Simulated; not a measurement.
What HF and r²SCAN cost for C6H8NO

C6H8NO (SMILES C=Cc1c[n+](C)co1) has 16 atoms, and is taken here with a charge of +1 and with spin multiplicity 1. A run at the r²SCAN-D4/def2-SVP level (152 basis functions) needed 2.6 s, on 2 threads of an Intel Xeon at 2.7 GHz. Every run below took under ten seconds.

Neighbour distances: C–O 1.30 to 1.36 Å, C–N 1.32 to 1.44 Å, C–C 1.33 to 1.44 Å, C–H 1.07 to 1.09 Å. Single points, run with an electronic-structure code. Each one ran with 2 threads of an Intel Xeon at 2.7 GHz.

Method     Basis                     Energy (hartree)  Wall time  Notes
r²SCAN-D4  def2-SVP (152 functions)  −362.67510        2.6 s      no search from other starts
HF         STO-3G (48 functions)     −356.46957        0.41 s

No ratio is drawn from the two times, since the runs differ in settings.

The r²SCAN-D4/def2-SVP run was launched with:
    dft run input.yaml --threads 2 --pin off --max-ram 5220MiB --events-out events.jsonl --progress --plain --runs-dir runs

Times are wall-clock times, each measured once on a shared host, where other jobs can slow it. The times of the program are those of a development build of December 2026. Unless noted, its times include a search for a lower state from other starts. The results hold for the settings shown, and need not be converged.
